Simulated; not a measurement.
C5H2ClN: results and run times by method

C5H2ClN (SMILES N#CC#CC=CCl) has 9 atoms, and is taken here as neutral and with spin multiplicity 1. A run at the CCSD(T)/def2-SVP level (112 basis functions) needed 17 s, on 2 threads of an Intel Xeon Platinum 8175M (Skylake). Every run below took under a minute.

Neighbour distances: C–Cl 1.72 Å, C–N 1.17 Å, C–C 1.22 to 1.41 Å, C–H 1.09 to 1.10 Å. Single points, run with an electronic-structure code. Hardware for each run: 2 threads of an Intel Xeon Platinum 8175M (Skylake).

Method   Basis                       Energy (hartree)  Correlation energy (hartree)  Wall time  Notes
MP2      def2-TZVPP (256 functions)  −705.58823        −1.13628                      12 s       11 frozen orbitals
CCSD(T)  def2-SVP (112 functions)    −705.00831        −0.99314                      17 s       11 frozen orbitals

No ratio is drawn from the two times, since the runs differ in settings.

Another geometry was used too. Neighbour distances: C–Cl 1.71 Å, C–N 1.15 Å, C–C 1.21 to 1.40 Å, C–H 1.08 Å. Single point, computed with an electronic-structure code. Settings: def2-SVP (112 functions); no search from other starts. r²SCAN-D4 took 2.2 s on 2 threads of an Intel Xeon Platinum 8175M (Skylake). Result: energy −706.07849 hartree.

The CCSD(T)/def2-SVP run was launched with:
    dft run input.yaml --threads 2 --pin off --max-ram 4350MiB --events-out events.jsonl --progress --plain --runs-dir runs

Times are wall-clock times, each measured once on a shared host, where other jobs can slow it. The times of the program are those of a development build of December 2026. Unless noted, its times include a search for a lower state from other starts. The results hold for the settings shown, and need not be converged.
